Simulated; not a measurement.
# Si2N2H2: results and run times by method

Si2N2H2 (SMILES N#[Si]N[SiH]) has 6 atoms, and is taken here as neutral and with spin multiplicity 1. A run at the r²SCAN-D4/def2-SVP level (74 basis functions) needed 1.6 s, on 1 thread of an Intel Xeon at 2.7 GHz. Every run below took under ten seconds.

Neighbour distances: Si–N 1.56 to 1.76 Å, Si–H 1.50 Å, N–H 1.02 Å. Single points, computed with an electronic-structure code. Each run used 1 thread of an Intel Xeon at 2.7 GHz.

| Method | Basis | Energy (hartree) | HOMO–LUMO gap (eV) | Wall time | Notes |
| --- | --- | --- | --- | --- | --- |
| r²SCAN-D4 | def2-SVP (74 functions) | −689.18213 | 2.71 | 1.6 s | no search from other starts |
| HF | STO-3G (30 functions) | −679.65157 | – | 0.20 s |  |

No cost ratio is given, since the runs differ in settings.

The r²SCAN-D4/def2-SVP run was launched with `dft run input.yaml --threads 1 --pin off --max-ram 2610MiB --events-out events.jsonl --progress --plain --runs-dir runs`.

Each time is the wall time of a single run on a host shared with other jobs, which makes it rough. The times of the program are those of a development build of December 2026. Unless noted, its times include a search for a lower state from other starts. The results hold for the settings shown, and need not be converged.
